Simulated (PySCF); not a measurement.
# DyN3H9: results and run times by method

DyN3H9 has 13 atoms, and is taken here with a charge of +2 and with spin multiplicity 1. A run at the M06-L level (118 basis functions) took 12 s in PySCF, on 2 threads of an Arm Neoverse V1, building on an earlier run. Every run below took under a minute.

Neighbour distances: Dy–N 2.62 Å, N–H 1.03 Å. Single points with forces, computed with PySCF 2.14.0. Settings: Dy lcecp-0-SVP with ECP56, N def2-SVP, H def2-SVP (118 functions); density fitting; 10 f electrons in the core, outside the multiplicity; started from an earlier run. Hardware for each run: 2 threads of an Arm Neoverse V1.
- BLYP: 7.6 s; energy −199.95425 hartree, HOMO–LUMO gap 5.93 eV
- M06-L: 12 s; energy −200.06073 hartree, HOMO–LUMO gap 7.24 eV

No ratio is drawn from the two times, because of a start from an earlier run.

The M06-L run was launched with `OMP_NUM_THREADS=2 python run.py`.

Each time is the wall time of a single run on a shared host, where other jobs can slow it. Results belong to these settings; their convergence is not shown here.
